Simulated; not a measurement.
The cost of calculations on CH8OSi3

CH8OSi3 has 13 atoms, and is taken here as neutral and with spin multiplicity 1. A run at the CCSD(T)/def2-TZVPP level (300 basis functions) took 7.6 min, on 4 threads of an Arm Neoverse N1. Every run below took under ten minutes.

Neighbour distances: Si–O 1.64 to 1.67 Å, Si–C 1.86 to 1.88 Å, Si–H 1.48 to 1.58 Å, C–H 1.09 Å. Single points, run with an electronic-structure code. Each run used 4 threads of an Arm Neoverse N1.

Method     Basis                       Energy (hartree)  Correlation energy (hartree)  HOMO–LUMO gap (eV)  Dipole (D)  Wall time  Notes
PBE-D4     def2-TZVPP (300 functions)  −986.15494        –                             3.45                2.36        6.5 s      also forces
r²SCAN-D4  def2-TZVPP (300 functions)  −986.59898        –                             3.80                2.52        13 s       also forces
B3LYP-D4   def2-TZVPP (300 functions)  −986.82984        –                             4.94                2.43        13 s       also forces
PBE0-D4    def2-TZVPP (300 functions)  −986.24883        –                             5.27                –           8.5 s
ωB97X-V    def2-TZVPP (300 functions)  −986.56332        –                             9.49                –           21 s
B2PLYP     def2-TZVPP (300 functions)  −986.28464        –                             –                   –           15 s       17 frozen orbitals
MP2        def2-QZVPP (564 functions)  −985.17417        −0.83522                      –                   –           65 s       17 frozen orbitals
CCSD(T)    def2-TZVPP (300 functions)  −985.17958        −0.87377                      –                   –           7.6 min    17 frozen orbitals

On like hardware and at like settings, r²SCAN-D4/def2-TZVPP took about 1.9 times as long as PBE-D4/def2-TZVPP, and B3LYP-D4/def2-TZVPP about 2.0 times. No ratio to PBE-D4/def2-TZVPP is drawn for the other higher levels, since the runs differ in settings.

The CCSD(T)/def2-TZVPP run was launched with:
    dft run in.yaml --threads 4 --pin off --events-out ev --progress --plain --max-ram 10444MiB

Times are wall-clock times, each measured once on a host shared with other jobs, which makes it rough. The times of the program are those of a development build of December 2026. Unless noted, its times include a search for a lower state from other starts. Results belong to these settings; their convergence is not shown here.
